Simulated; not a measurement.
# C4H3BBrF at 2 levels of theory: results, times and hardware

C4H3BBrF (SMILES FC1=C(Br)C=CB1) has 10 atoms, and is taken here as neutral and with spin multiplicity 1. A run at the r²SCAN-D4/def2-SVP level (131 basis functions) needed 3.3 s, on 2 threads of an Intel Xeon Platinum 8259CL (Cascade Lake). Every run below took under ten seconds.

Neighbour distances include: C–Br 1.88 Å, C–F 1.34 Å, C–C 1.34 to 1.49 Å, B–C 1.57 Å. Single points, computed with an electronic-structure code. Each one ran with 2 threads of an Intel Xeon Platinum 8259CL (Cascade Lake).
- r²SCAN-D4 (def2-SVP, 131 functions; no search from other starts): 3.3 s; energy −2852.32436 hartree, HOMO–LUMO gap 1.57 eV
- HF (STO-3G, 51 functions): 0.67 s; energy −2818.37512 hartree

No cost ratio is given, since the runs differ in settings.

The r²SCAN-D4/def2-SVP run was launched with `dft run input.yaml --threads 2 --pin off --max-ram 5220MiB --events-out events.jsonl --progress --plain --runs-dir runs`.

Each time is the wall time of a single run on a host shared with other jobs, which makes it rough. The times of the program are those of a development build of December 2026. Unless noted, its times include a search for a lower state from other starts. Results belong to these settings; their convergence is not shown here.
